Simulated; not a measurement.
# How long does r²SCAN take for HfF4?

The system is a sheet of composition HfF4. A run at the r²SCAN level (5 atoms, 6×6×1 k mesh) needed 1.9 min, on 1 thread of an Intel Xeon Platinum 8259CL (Cascade Lake). Every run below took under five minutes.

Cell: 5 atoms, edges of 3.577, 3.577 and 28.502 Å, angles of 90°. Single points with forces, stress, bands on a path, DOS, Bader charges, populations and fields on a grid, computed with an electronic-structure code. Settings: a 6×6×1 k mesh; no spin polarisation. Hardware for each run: 1 thread of an Intel Xeon Platinum 8259CL (Cascade Lake).

| Method | Basis | Gap (eV) | Largest force (eV/Å) | Wall time |
| --- | --- | --- | --- | --- |
| PBE | PAW, 420 eV | 5.73 | 0.003 | 73 s |
| r²SCAN | PAW, 500 eV | 6.33 | 0.328 | 1.9 min |

No ratio is drawn from the two times, since the runs differ in settings.

The r²SCAN run was launched with `dft run input.yaml --threads 1 --pin off --max-ram 2048MiB --backend cpu --events-out ev --progress --plain --runs-dir out`.

Each time is the wall time of a single run on a host shared with other jobs, which makes it rough. The times of the program are those of a development build of December 2026. Gaps are read on the k mesh, which can miss the band edges. The results hold for the settings shown, and need not be converged.
